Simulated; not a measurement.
What HF and r²SCAN cost for Si3H8O

Si3H8O has 12 atoms, and is taken here as neutral and with spin multiplicity 1. A run at the r²SCAN-D4/def2-SVP level (108 basis functions) took 4.2 s, on 1 thread of an Arm Neoverse V1. Every run below took under ten seconds.

Neighbour distances: Si–Si 2.52 Å, Si–O 1.63 to 2.07 Å, Si–H 1.45 to 1.50 Å. Single points, run with an electronic-structure code. Each one ran with 1 thread of an Arm Neoverse V1.

Method     Basis                     Energy (hartree)  HOMO–LUMO gap (eV)  Wall time  Notes
r²SCAN-D4  def2-SVP (108 functions)  −948.02756        3.14                4.2 s      no search from other starts
HF         STO-3G (40 functions)     −935.25781        –                   0.28 s

No ratio is drawn from the two times, since the runs differ in settings.

The r²SCAN-D4/def2-SVP run was launched with:
    dft run input.yaml --threads 1 --pin off --max-ram 2610MiB --events-out events.jsonl --progress --plain --runs-dir runs

Each time is the wall time of a single run on a shared host, where other jobs can slow it. The program was a development build of December 2026, and later builds may differ in speed. Unless noted, its times include a search for a lower state from other starts. Results belong to these settings; their convergence is not shown here.
